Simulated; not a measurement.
# Timings for HfN4Te2: PBEsol and r²SCAN

The system is a periodic cell of composition HfN4Te2. A relaxation of cell and atoms at the r²SCAN+rVV10 level (7 atoms, 8×4×4 k mesh) finished in 79 s, on 4 threads of an Arm Neoverse V2. Every run below took under five minutes.

Starting cell: 7 atoms, space group P-1, edges of 3.246, 6.174 and 5.574 Å, angles of 99.8°, 92.4° and 102.9°, 15.27 Å³ per atom. Relaxation of cell and atoms, computed with an electronic-structure code. Settings: plane waves to 500 eV with PAW; an 8×4×4 k mesh; no spin polarisation. r²SCAN+rVV10 took 79 s on 4 threads of an Arm Neoverse V2. Result: relaxed volume 15.38 Å³/atom, no gap.

Starting cell: 7 atoms, space group P1, edges of 3.255, 6.164 and 5.520 Å, angles of 100.2°, 92.8° and 103.7°, 15.06 Å³ per atom. Relaxation of cell and atoms, computed with an electronic-structure code. Settings: plane waves to 420 eV with PAW; a 6×4×4 k mesh; no spin polarisation. PBEsol took 86 s on 4 threads of an Arm Neoverse V2. Result: relaxed volume 15.78 Å³/atom, no gap.

The r²SCAN+rVV10 run was launched with `dft run input.yaml --threads 4 --pin off --max-ram 4608MiB --backend cpu --events-out ev --progress --plain --runs-dir out`.

Times are wall-clock times, each measured once on a host shared with other jobs, which makes it rough. The program was a development build of December 2026, and later builds may differ in speed. The results hold for the settings shown, and need not be converged.
